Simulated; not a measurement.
# C3H5FGaN at 2 levels of theory: results, times and hardware

C3H5FGaN has 11 atoms, and is taken here as neutral and with spin multiplicity 1. A run at the r²SCAN-D4/def2-SVP level (127 basis functions) took 2.9 s, on 2 threads of an Intel Xeon Platinum 8259CL (Cascade Lake). Every run below took under ten seconds.

Neighbour distances include: Ga–F 2.23 Å, Ga–C 2.02 to 2.07 Å, C–F 1.48 Å, C–N 1.15 Å. Single points, computed with an electronic-structure code. Each one ran with 2 threads of an Intel Xeon Platinum 8259CL (Cascade Lake).

| Method | Basis | Energy (hartree) | HOMO–LUMO gap (eV) | Wall time | Notes |
| --- | --- | --- | --- | --- | --- |
| r²SCAN-D4 | def2-SVP (127 functions) | −2196.11759 | 4.97 | 2.9 s | no search from other starts |
| HF | STO-3G (48 functions) | −2167.72927 | – | 0.58 s |  |

No ratio is drawn from the two times, since the runs differ in settings.

The r²SCAN-D4/def2-SVP run was launched with `dft run input.yaml --threads 2 --pin off --max-ram 5220MiB --events-out events.jsonl --progress --plain --runs-dir runs`.

Times are wall-clock times, each measured once on a host shared with other jobs, which makes it rough. The program was a development build of December 2026, and later builds may differ in speed. Unless noted, its times include a search for a lower state from other starts. Results belong to these settings; their convergence is not shown here.
